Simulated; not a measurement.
# Timings for C5H4F3NO: r²SCAN, CCSD(T) and more

C5H4F3NO (SMILES Oc1c[nH]cc1C(F)(F)F) has 14 atoms, and is taken here as neutral and with spin multiplicity 1. A run at the CCSD(T)/def2-SVP level (160 basis functions) took 4.2 min, on 2 threads of an Intel Xeon at 2.5 GHz (Skylake/Cascade Lake). Every run below took under five minutes.

Neighbour distances include: C–F 1.36 Å, C–O 1.36 Å, C–N 1.37 to 1.39 Å, C–C 1.39 to 1.49 Å. Single points, run with an electronic-structure code. Hardware for each run: 2 threads of an Intel Xeon at 2.5 GHz (Skylake/Cascade Lake).

| Method | Basis | Energy (hartree) | Correlation energy (hartree) | Wall time | Notes |
| --- | --- | --- | --- | --- | --- |
| MP2 | def2-TZVPP (366 functions) | −621.50732 | −1.96976 | 54 s | 10 frozen orbitals |
| CCSD(T) | def2-SVP (160 functions) | −620.43100 | −1.63121 | 4.2 min | 10 frozen orbitals |

No cost ratio is given, since the runs differ in settings.

Another geometry was used too. Neighbour distances include: C–F 1.35 Å, C–O 1.35 Å, C–N 1.35 to 1.37 Å, C–C 1.37 to 1.48 Å. Single point, computed with an electronic-structure code. Settings: def2-SVP (160 functions); no search from other starts. r²SCAN-D4 took 7.2 s on 2 threads of an Intel Xeon at 2.5 GHz (Skylake/Cascade Lake). Result: energy −621.67804 hartree, HOMO–LUMO gap 5.13 eV.

The CCSD(T)/def2-SVP run was launched with `dft run input.yaml --threads 2 --pin off --max-ram 5220MiB --events-out events.jsonl --progress --plain --runs-dir runs`.

Times are wall-clock times, each measured once on a shared host, where other jobs can slow it. The times of the program are those of a development build of December 2026. Unless noted, its times include a search for a lower state from other starts. Results belong to these settings; their convergence is not shown here.
